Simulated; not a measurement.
# How long does r²SCAN take for C6H6N2O?

C6H6N2O (SMILES C=Cn1ccc(C=O)n1) has 15 atoms, and is taken here as neutral and with spin multiplicity 1. A run at the r²SCAN-D4/def2-SVP level (156 basis functions) finished in 2.4 s, on 4 threads of an Arm Neoverse V1. Every run below took under ten seconds.

Neighbour distances include: C–O 1.21 Å, N–N 1.32 Å, C–N 1.33 to 1.39 Å, C–C 1.32 to 1.45 Å. Single points, computed with an electronic-structure code. Each run used 4 threads of an Arm Neoverse V1.

| Method | Basis | Energy (hartree) | Wall time | Notes |
| --- | --- | --- | --- | --- |
| r²SCAN-D4 | def2-SVP (156 functions) | −416.38678 | 2.4 s | no search from other starts |
| HF | STO-3G (51 functions) | −409.14106 | 0.24 s |  |

No ratio is drawn from the two times, since the runs differ in settings.

The r²SCAN-D4/def2-SVP run was launched with `dft run input.yaml --threads 4 --pin off --max-ram 7830MiB --events-out events.jsonl --progress --plain --runs-dir runs`.

Each time is the wall time of a single run on a shared host, where other jobs can slow it. The times of the program are those of a development build of December 2026. Unless noted, its times include a search for a lower state from other starts. Results belong to these settings; their convergence is not shown here.
